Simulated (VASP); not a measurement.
# The cost of calculations on ZrCSe2

The system is a slab of composition ZrCSe2. A run at the r²SCAN-D3(BJ)+U level (4 atoms, 9×9×1 k mesh) finished in 29 min in VASP, with 1 MPI rank on an Intel Xeon Platinum 8488C (Sapphire Rapids).

Cell: 4 atoms, edges of 3.755, 3.755 and 18.688 Å, angles of 90°, 90° and 120°. Single points with forces, stress and populations, computed with VASP 6.6.1. Settings: a 9×9×1 k mesh; spin-polarised.

| Method | Basis | Gap (eV) | Largest force (eV/Å) | Net moment (μB) | Wall time | Hardware | Notes |
| --- | --- | --- | --- | --- | --- | --- | --- |
| PBE-D3(BJ) | PAW (C, Se, Zr_sv), 520 eV | none | 0.846 | 1.26 | 6.1 min | 1 MPI rank, AMD EPYC (Zen 5) |  |
| r²SCAN-D3(BJ)+U | PAW (C, Se, Zr_sv), 580 eV | none | 0.877 | 1.61 | 29 min | 1 MPI rank, Intel Xeon Platinum 8488C (Sapphire Rapids) | U = 1 eV on Zr |

No ratio is drawn from the two times, since the runs differ in hardware and settings. The forces show that the atoms are well away from equilibrium. The time of r²SCAN-D3(BJ)+U includes a first step with PBE, which took 8.9 min. A busy host probably lengthened the run of r²SCAN-D3(BJ)+U.

Each step of the r²SCAN-D3(BJ)+U run was launched with `mpirun -np 1 vasp_std > vasp.out`.

Each time is the wall time of a single run on a host shared with other jobs, which makes it rough. Results belong to these settings; their convergence is not shown here.
